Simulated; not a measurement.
# What PBE and CCSD(T) cost for C2H2ClSi

C2H2ClSi has 6 atoms, and is taken here with a charge of −1 and with spin multiplicity 1. A run at the CCSD(T)/def2-TZVPPD level (207 basis functions) took 83 s, on 2 threads of an Intel Xeon Platinum 8175M (Skylake).

Neighbour distances: Si–C 1.87 to 2.11 Å, C–C 1.29 Å, Cl–H 1.29 Å, Si–H 1.55 Å. No bond of normal length joins HCl and C2HSi, which come within 3.10 Å. Single points, run with an electronic-structure code. Settings: def2-TZVPPD (207 functions). Each one ran with 2 threads of an Intel Xeon Platinum 8175M (Skylake).

| Method | Energy (hartree) | Correlation energy (hartree) | HOMO–LUMO gap (eV) | Wall time | Notes |
| --- | --- | --- | --- | --- | --- |
| PBE-D4 | −826.60493 | – | – | 4.0 s |  |
| r²SCAN-D4 | −826.92727 | – | – | 6.5 s |  |
| B3LYP-D4 | −827.08350 | – | – | 5.5 s |  |
| PBE0-D4 | −826.66401 | – | 3.77 | 6.0 s |  |
| ωB97M-V | −826.96781 | – | – | 14 s |  |
| CCSD(T) | −825.93346 | −0.69646 | – | 83 s | 12 frozen orbitals |

On like hardware and at like settings, r²SCAN-D4 took about 1.6 times as long as PBE-D4, ωB97M-V about 3.5 times and CCSD(T) about 21 times.

The CCSD(T) run was launched with `dft run in.yaml --threads 2 --pin off --events-out ev --progress --plain --max-ram 4352MiB`.

Each time is the wall time of a single run on a host shared with other jobs, which makes it rough. The times of the program are those of a development build of December 2026. Unless noted, its times include a search for a lower state from other starts. The results hold for the settings shown, and need not be converged.
